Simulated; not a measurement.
# How long does CCSD(T) take for CH7BN?

CH7BN has 10 atoms, and is taken here with a charge of +1 and with spin multiplicity 1. A run at the CCSD(T)/def2-TZVPP level (191 basis functions) finished in 33 s, on 2 threads of an Arm Neoverse V1. Every run below took under a minute.

Neighbour distances include: B–N 1.56 Å, B–C 1.52 Å, N–H 1.02 to 1.03 Å, C–H 1.09 to 1.10 Å. Single points, run with an electronic-structure code. Settings: def2-TZVPP (191 functions). Each one ran with 2 threads of an Arm Neoverse V1.

| Method | Energy (hartree) | Correlation energy (hartree) | HOMO–LUMO gap (eV) | Wall time | Notes |
| --- | --- | --- | --- | --- | --- |
| PBE-D4 | −121.55748 | – | – | 1.6 s |  |
| r²SCAN-D4 | −121.65542 | – | – | 3.2 s |  |
| B3LYP-D4 | −121.75117 | – | – | 2.3 s |  |
| PBE0-D4 | −121.58155 | – | 8.46 | 2.1 s |  |
| ωB97M-V | −121.65915 | – | – | 7.0 s |  |
| CCSD(T) | −121.46427 | −0.54554 | – | 33 s | 3 frozen orbitals |

With matching settings and hardware, r²SCAN-D4 took about 2.0 times as long as PBE-D4, ωB97M-V about 4.5 times and CCSD(T) about 21 times.

The CCSD(T) run was launched with `dft run in.yaml --threads 2 --pin off --events-out ev --progress --plain --max-ram 4352MiB`.

Times are wall-clock times, each measured once on a shared host, where other jobs can slow it. The program was a development build of December 2026, and later builds may differ in speed. Unless noted, its times include a search for a lower state from other starts. Results belong to these settings; their convergence is not shown here.
